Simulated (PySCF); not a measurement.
How long does B3LYP take for C5H5Er?

C5H5Er has 11 atoms, and is taken here with a charge of +2 and with spin multiplicity 1. A run at the B3LYP level (128 basis functions) needed 7.8 s in PySCF, on 2 threads of an Arm Neoverse V2, building on an earlier run.

Neighbour distances: Er–C 2.48 Å, C–C 1.43 Å, C–H 1.10 Å. Single points with forces, run with PySCF 2.14.0. Settings: Er lcecp-1-SVP with ECP57, C def2-SVP, H def2-SVP (128 functions); density fitting; 11 f electrons in the core, outside the multiplicity; started from an earlier run. Each run used 2 threads of an Arm Neoverse V2.

Method  Energy (hartree)  HOMO–LUMO gap (eV)  Wall time
revPBE  −230.99184        3.09                8.5 s
B3LYP   −231.01263        4.25                7.8 s
PBE0    −230.77124        4.89                7.9 s
TPSSh   −231.02988        3.97                12 s

No ratio to revPBE is drawn for B3LYP, PBE0 or TPSSh, because of a start from an earlier run.

The B3LYP run was launched with:
    OMP_NUM_THREADS=2 python run.py

Each time is the wall time of a single run on a host shared with other jobs, which makes it rough. Results belong to these settings; their convergence is not shown here.
